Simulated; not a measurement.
# CH4AgSSi: results and run times by method

CH4AgSSi has 8 atoms, and is taken here as neutral and with spin multiplicity 2. A run at the r²SCAN-D4/def2-SVP level (101 basis functions) took 1.5 s, on 2 threads of an AMD EPYC 9B45 (Zen 5). Every run below took under ten seconds.

Neighbour distances include: Ag–S 2.45 Å, Ag–Si 3.12 Å, Ag–C 2.23 Å, Si–S 2.16 Å. Single points, run with an electronic-structure code. Settings: unrestricted. Hardware for each run: 2 threads of an AMD EPYC 9B45 (Zen 5).
- r²SCAN-D4 (def2-SVP, 101 functions; no search from other starts; core potential): 1.5 s; energy −874.87863 hartree
- HF (STO-3G, 54 functions): 5.1 s; energy −5865.10809 hartree

No cost ratio is given, since the runs differ in settings. ⟨S²⟩ of the unrestricted determinant reaches 1.20, against 0.75 for a pure spin state.

The r²SCAN-D4/def2-SVP run was launched with `dft run input.yaml --threads 2 --pin off --max-ram 4350MiB --events-out events.jsonl --progress --plain --runs-dir runs`.

Times are wall-clock times, each measured once on a host shared with other jobs, which makes it rough. The program was a development build of December 2026, and later builds may differ in speed. Unless noted, its times include a search for a lower state from other starts. The results hold for the settings shown, and need not be converged.
